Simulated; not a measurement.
# C3H4BFO3 at 3 levels of theory: results, times and hardware

C3H4BFO3 (SMILES BC1OC(=O)OC1F) has 12 atoms, and is taken here as neutral and with spin multiplicity 1. A run at the CCSD(T)/def2-SVP level (132 basis functions) needed 97 s, on 2 threads of an AMD EPYC (Zen 3). Every run below took under five minutes.

Neighbour distances include: C–F 1.36 Å, C–O 1.18 to 1.42 Å, C–C 1.53 Å, B–C 1.56 Å. Single points, computed with an electronic-structure code. Hardware for each run: 2 threads of an AMD EPYC (Zen 3).

| Method | Basis | Energy (hartree) | Correlation energy (hartree) | Wall time | Notes |
| --- | --- | --- | --- | --- | --- |
| MP2 | def2-TZVPP (304 functions) | −466.32814 | −1.49698 | 27 s | 8 frozen orbitals |
| CCSD(T) | def2-SVP (132 functions) | −465.52974 | −1.25735 | 97 s | 8 frozen orbitals |

No cost ratio is given, since the runs differ in settings.

Another geometry was used too. Neighbour distances include: C–F 1.38 Å, C–O 1.18 to 1.43 Å, C–C 1.55 Å, B–C 1.58 Å. Single point, run with an electronic-structure code. Settings: def2-SVP (132 functions); no search from other starts. r²SCAN-D4 took 5.1 s on 2 threads of an AMD EPYC (Zen 3). Result: energy −466.48625 hartree, HOMO–LUMO gap 4.54 eV.

The CCSD(T)/def2-SVP run was launched with `dft run input.yaml --threads 2 --pin off --max-ram 5220MiB --events-out events.jsonl --progress --plain --runs-dir runs`.

Each time is the wall time of a single run on a host shared with other jobs, which makes it rough. The times of the program are those of a development build of December 2026. Unless noted, its times include a search for a lower state from other starts. Results belong to these settings; their convergence is not shown here.
